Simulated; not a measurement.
# Timings for B6F3: PBE and PBE0

B6F3 has 9 atoms, and is taken here with a charge of −1 and with spin multiplicity 1. A run at the PBE0-D4/def2-TZVPD level (342 basis functions) took 6.5 s, on 4 threads of an Arm Neoverse V2, building on an earlier run. Every run below took under ten seconds.

Neighbour distances: B–F 1.35 to 1.37 Å, B–B 1.56 to 1.76 Å. Single points, run with an electronic-structure code. Settings: def2-TZVPD (342 functions); no search from other starts; started from an earlier run. Each run used 4 threads of an Arm Neoverse V2.
- PBE-D4: 4.2 s; energy −448.43205 hartree, HOMO–LUMO gap 1.95 eV
- PBE0-D4: 6.5 s; energy −448.44637 hartree, HOMO–LUMO gap 3.87 eV

No cost ratio is given, because of a start from an earlier run.

The PBE0-D4 run was launched with `dft run in.yaml --threads 4 --pin off --events-out ev --progress --plain --max-ram 4787MiB`.

Times are wall-clock times, each measured once on a shared host, where other jobs can slow it. The program was a development build of December 2026, and later builds may differ in speed. Results belong to these settings; their convergence is not shown here.
